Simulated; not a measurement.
# Timings for Hf31SiO63: PBE, HSE06 and more

The system is a supercell of composition Hf31SiO63 with a charge of +2 per cell. A run at the HSE06 level (95 atoms, 1×1×1 k mesh) finished in 17 s, on one NVIDIA H100 GPU and 4 threads of an AMD EPYC 7R13 (Zen 3). Every run below took under a minute.

Cell: 95 atoms, edges of 10.323, 10.425 and 10.705 Å, angles of 90°, 99.7° and 90°, 11.96 Å³ per atom. Single points with forces, computed with an electronic-structure code. Settings: no spin polarisation. Hardware for each run: one NVIDIA H100 GPU and 4 threads of an AMD EPYC 7R13 (Zen 3).

| Method | Basis | k mesh | Gap (eV) | Largest force (eV/Å) | Wall time |
| --- | --- | --- | --- | --- | --- |
| PBE | PAW (an earlier set), 420 eV | 1×1×1 shifted | 4.18 | 0.029 | 3.2 s |
| r²SCAN | PAW (an earlier set), 500 eV | 1×1×1 | 4.47 | 0.232 | 5.7 s |
| HSE06 | PAW (an earlier set), 420 eV | 1×1×1 | 5.56 | 0.360 | 17 s |

No ratio to PBE is drawn for r²SCAN or HSE06, since the runs differ in settings.

Each time is the wall time of a single run on a shared host, where other jobs can slow it. Other jobs may have used the GPU too. The program was a development build of December 2026, and later builds may differ in speed. Gaps lie between the cell's highest filled and lowest empty level on the k mesh. The results hold for the settings shown, and need not be converged.
